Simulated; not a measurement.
# How long does CCSD(T) take for C2H4O2?

C2H4O2 (SMILES C.O=C=O) has 8 atoms, and is taken here as neutral and with spin multiplicity 1. A run at the CCSD(T)/def2-TZVPPD level (222 basis functions) finished in 20 s, on 4 threads of an Intel Xeon 6975P-C (Granite Rapids). Every run below took under a minute.

Neighbour distances: C–O 1.16 Å, C–H 1.09 Å. No bond of normal length joins CH4 and CO2, which come within 3.10 Å. Single points, run with an electronic-structure code. Hardware for each run: 4 threads of an Intel Xeon 6975P-C (Granite Rapids).

| Method | Basis | Energy (hartree) | Correlation energy (hartree) | HOMO–LUMO gap (eV) | Wall time | Notes |
| --- | --- | --- | --- | --- | --- | --- |
| BLYP-D4 | def2-TZVPPD (222 functions) | −229.16194 | – | – | 0.95 s |  |
| PBE-D4 | def2-TZVPPD (222 functions) | −228.94721 | – | – | 1.0 s |  |
| B97M-V | def2-TZVPPD (222 functions) | −229.15997 | – | – | 2.4 s |  |
| r²SCAN-D4 | def2-TZVPPD (222 functions) | −229.08300 | – | – | 1.4 s |  |
| HF | STO-3G (24 functions) | −224.79040 | – | – | 0.10 s |  |
| B3LYP-D4 | def2-TZVPPD (222 functions) | −229.21412 | – | – | 1.2 s |  |
| HSE06-D4 | def2-TZVPPD (222 functions) | −228.93427 | – | – | 1.2 s |  |
| PBE0-D4 | def2-TZVPPD (222 functions) | −228.94568 | – | 10.44 | 1.1 s |  |
| B2PLYP | def2-TZVPPD (222 functions) | −229.04042 | – | – | 2.2 s | 4 frozen orbitals |
| MP2 | def2-QZVPPD (390 functions) | −228.79686 | −0.85549 | – | 7.5 s | 4 frozen orbitals |
| CCSD(T) | def2-TZVPPD (222 functions) | −228.77822 | −0.84666 | – | 20 s | 4 frozen orbitals |

On like hardware and at like settings, PBE0-D4/def2-TZVPPD took about 1.1 times as long as PBE-D4/def2-TZVPPD, B2PLYP/def2-TZVPPD about 2.2 times and CCSD(T)/def2-TZVPPD about 20 times. No ratio to PBE-D4/def2-TZVPPD is drawn for MP2/def2-QZVPPD, since the runs differ in settings.

The CCSD(T)/def2-TZVPPD run was launched with `dft run in.yaml --threads 4 --pin off --events-out ev --progress --plain --max-ram 9574MiB`.

Times are wall-clock times, each measured once on a shared host, where other jobs can slow it. The times of the program are those of a development build of December 2026. Unless noted, its times include a search for a lower state from other starts. Results belong to these settings; their convergence is not shown here.
